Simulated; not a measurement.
# How long does CCSD(T) take for CH3BBr?

CH3BBr has 6 atoms, and is taken here with a charge of +1 and with spin multiplicity 1. A run at the CCSD(T)/def2-TZVPP level (152 basis functions) took 30 s, on 2 threads of an Arm Neoverse V1. Every run below took under a minute.

Neighbour distances include: C–Br 1.88 Å, B–C 1.40 Å, Br–H 1.45 Å, C–H 1.08 Å. Single points, run with an electronic-structure code. Settings: def2-TZVPP (152 functions). Each one ran with 2 threads of an Arm Neoverse V1.
- PBE-D4: 1.8 s; energy −2638.03924 hartree
- r²SCAN-D4: 3.3 s; energy −2638.45962 hartree
- B3LYP-D4: 2.8 s; energy −2638.56049 hartree
- PBE0-D4: 2.3 s; energy −2638.13626 hartree, HOMO–LUMO gap 5.15 eV
- ωB97M-V: 8.5 s; energy −2638.33946 hartree
- CCSD(T) (11 frozen orbitals): 30 s; energy −2636.91115 hartree, correlation energy −0.56993 hartree

With matching settings and hardware, r²SCAN-D4 took about 1.9 times as long as PBE-D4, ωB97M-V about 4.9 times and CCSD(T) about 17 times.

The CCSD(T) run was launched with `dft run in.yaml --threads 2 --pin off --events-out ev --progress --plain --max-ram 4352MiB`.

Each time is the wall time of a single run on a shared host, where other jobs can slow it. The times of the program are those of a development build of December 2026. Unless noted, its times include a search for a lower state from other starts. The results hold for the settings shown, and need not be converged.
